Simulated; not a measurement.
# Timings for C2H8GaN: LDA, CCSD(T) and more

C2H8GaN (SMILES CC[NH][GaH2]) has 12 atoms, and is taken here as neutral and with spin multiplicity 1. A run at the CCSD(T)/def2-TZVPP level (253 basis functions) finished in 3.8 min, on 4 threads of an Intel Xeon at 2.5 GHz. Every run below took under five minutes.

Neighbour distances include: Ga–N 1.82 Å, C–N 1.44 Å, C–C 1.52 Å, Ga–H 1.56 Å. Single points, computed with an electronic-structure code. Hardware for each run: 4 threads of an Intel Xeon at 2.5 GHz.

| Method | Basis | Energy (hartree) | Correlation energy (hartree) | HOMO–LUMO gap (eV) | Dipole (D) | Wall time | Notes |
| --- | --- | --- | --- | --- | --- | --- | --- |
| LDA | def2-TZVPP (253 functions) | −2056.42881 | – | 3.98 | – | 2.7 s |  |
| BLYP-D4 | def2-TZVPP (253 functions) | −2060.70082 | – | 3.98 | – | 4.0 s |  |
| B97M-V | def2-TZVPP (253 functions) | −2060.31267 | – | 4.39 | – | 14 s |  |
| r²SCAN-D4 | def2-TZVPP (253 functions) | −2060.59376 | – | 4.51 | 1.12 | 7.0 s | also forces |
| BHLYP-D4 | def2-TZVPP (253 functions) | −2060.58310 | – | 7.88 | – | 6.5 s |  |
| HSE06-D4 | def2-TZVPP (253 functions) | −2060.26360 | – | 5.23 | – | 7.0 s |  |
| PBE0-D4 | def2-TZVPP (253 functions) | −2060.27303 | – | 6.00 | – | 6.0 s |  |
| PBE-QIDH | def2-TZVPP (253 functions) | −2059.91319 | – | – | – | 12 s | 12 frozen orbitals |
| MP2 | def2-QZVPP (500 functions) | −2059.28075 | −1.08976 | – | – | 59 s | 12 frozen orbitals |
| RPA@PBE | def2-TZVPP (253 functions) | −2059.40682 | −1.32553 | – | – | 10 s | 12 frozen orbitals |
| CCSD(T) | def2-TZVPP (253 functions) | −2059.01533 | −0.87187 | – | – | 3.8 min | 12 frozen orbitals |

On like hardware and at like settings, PBE-QIDH/def2-TZVPP took about 4.5 times as long as LDA/def2-TZVPP, RPA@PBE/def2-TZVPP about 3.8 times and CCSD(T)/def2-TZVPP about 85 times. No ratio to LDA/def2-TZVPP is drawn for r²SCAN-D4/def2-TZVPP or MP2/def2-QZVPP, since the runs differ in settings.

The CCSD(T)/def2-TZVPP run was launched with `dft run in.yaml --threads 4 --pin off --events-out ev --progress --plain --max-ram 10444MiB`.

Each time is the wall time of a single run on a host shared with other jobs, which makes it rough. The times of the program are those of a development build of December 2026. Unless noted, its times include a search for a lower state from other starts. Results belong to these settings; their convergence is not shown here.
